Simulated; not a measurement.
# What BLYP and CCSD(T) cost for C5H15GeN

C5H15GeN (SMILES C[N]([GeH3])C(C)(C)C) has 22 atoms, and is taken here as neutral and with spin multiplicity 1. A run at the CCSD(T)/def2-TZVPP level (444 basis functions) finished in 70 s, on one NVIDIA H100 GPU and 5 threads of an AMD EPYC 7R13 (Zen 3). Every run below took under five minutes.

Neighbour distances include: Ge–N 1.85 Å, C–N 1.45 to 1.47 Å, C–C 1.52 to 1.53 Å, Ge–H 1.54 to 1.55 Å. Single points, run with an electronic-structure code. Each run used one NVIDIA H100 GPU and 5 threads of an AMD EPYC 7R13 (Zen 3).

| Method | Basis | Energy (hartree) | Correlation energy (hartree) | HOMO–LUMO gap (eV) | Dipole (D) | Wall time | Notes |
| --- | --- | --- | --- | --- | --- | --- | --- |
| BLYP-D4 | def2-TZVPP (444 functions) | −2331.33994 | – | 4.70 | – | 14 s |  |
| revPBE-D4 | def2-TZVPP (444 functions) | −2331.21124 | – | 4.82 | – | 15 s |  |
| B97M-V | def2-TZVPP (444 functions) | −2331.01657 | – | 5.25 | – | 30 s |  |
| r²SCAN-D4 | def2-TZVPP (444 functions) | −2331.23850 | – | 5.40 | 0.74 | 14 s | also forces |
| HSE06-D4 | def2-TZVPP (444 functions) | −2330.82448 | – | 6.08 | – | 15 s |  |
| PBE0-D4 | def2-TZVPP (444 functions) | −2330.84152 | – | 6.85 | – | 19 s |  |
| ωB97X-V | def2-TZVPP (444 functions) | −2331.14579 | – | 11.10 | – | 21 s |  |
| B2PLYP | def2-TZVPP (444 functions) | −2330.78888 | – | – | – | 22 s | 15 frozen orbitals |
| MP2 | def2-QZVPP (881 functions) | −2329.72508 | −1.70623 | – | – | 28 s | 15 frozen orbitals |
| RPA@PBE | def2-TZVPP (444 functions) | −2330.15147 | −2.27716 | – | – | 15 s | 15 frozen orbitals |
| CCSD(T) | def2-TZVPP (444 functions) | −2329.46366 | −1.49897 | – | – | 70 s | 15 frozen orbitals |

No ratio to BLYP-D4/def2-TZVPP is drawn for the higher levels, because of different settings or a GPU on a shared host. A busy host probably lengthened several of these runs.

The CCSD(T)/def2-TZVPP run was launched with `dft run in.yaml --threads 5 --pin off --events-out ev --progress --plain --max-ram 66560MiB --backend cuda --devices 0, --max-vram 37GiB`.

Each time is the wall time of a single run on a shared host, where other jobs can slow it. Other jobs may have used the GPU too. The times of the program are those of a development build of December 2026. Unless noted, its times include a search for a lower state from other starts. Results belong to these settings; their convergence is not shown here.
